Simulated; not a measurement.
# C4H12I2NiS2 at 8 levels of theory: results, times and hardware

C4H12I2NiS2 has 21 atoms, and is taken here as neutral and with spin multiplicity 3, which need not be its ground state. A run at the RPA@PBE/def2-TZVP level (415 basis functions) took 7.0 s, on one NVIDIA H100 GPU and 2 threads of an AMD EPYC 7R13 (Zen 3), building on an earlier run.

Neighbour distances: Ni–I 2.55 to 2.56 Å, Ni–S 2.30 to 2.33 Å, C–S 1.82 Å, C–H 1.11 Å. Single points, computed with an electronic-structure code. Settings: def2-TZVP (415 functions); unrestricted; no search from other starts; core potential; started from an earlier run. Hardware for each run: one NVIDIA H100 GPU and 2 threads of an AMD EPYC 7R13 (Zen 3).

| Method | Energy (hartree) | Correlation energy (hartree) | Wall time | Notes |
| --- | --- | --- | --- | --- |
| PBE-D4 | −3059.21477 | – | 4.3 s | density fitting |
| r²SCAN-D4 | −3060.09623 | – | 7.0 s | density fitting |
| B3LYP-D4 | −3060.32772 | – | 4.4 s | density fitting |
| LC-ωPBE | −3059.54807 | – | 5.5 s | density fitting |
| PBE0-D4 | −3059.34429 | – | 6.5 s | density fitting |
| PBE-QIDH | −3058.61721 | – | 5.5 s | 27 frozen orbitals; density fitting |
| MP2 | −3056.51950 | −2.60508 | 6.0 s | 27 frozen orbitals |
| RPA@PBE | −3057.54393 | −3.90892 | 7.0 s | 27 frozen orbitals |

No ratio to PBE-D4 is drawn for the higher levels, because of different settings or a start from an earlier run.

The RPA@PBE run was launched with `dft run in.yaml --threads 2 --pin off --events-out ev --progress --plain --max-ram 22528MiB --backend cuda --devices 0, --max-vram 18GiB`.

Each time is the wall time of a single run on a host shared with other jobs, which makes it rough. Other jobs may have used the GPU too. The times of the program are those of a development build of December 2026. The results hold for the settings shown, and need not be converged.
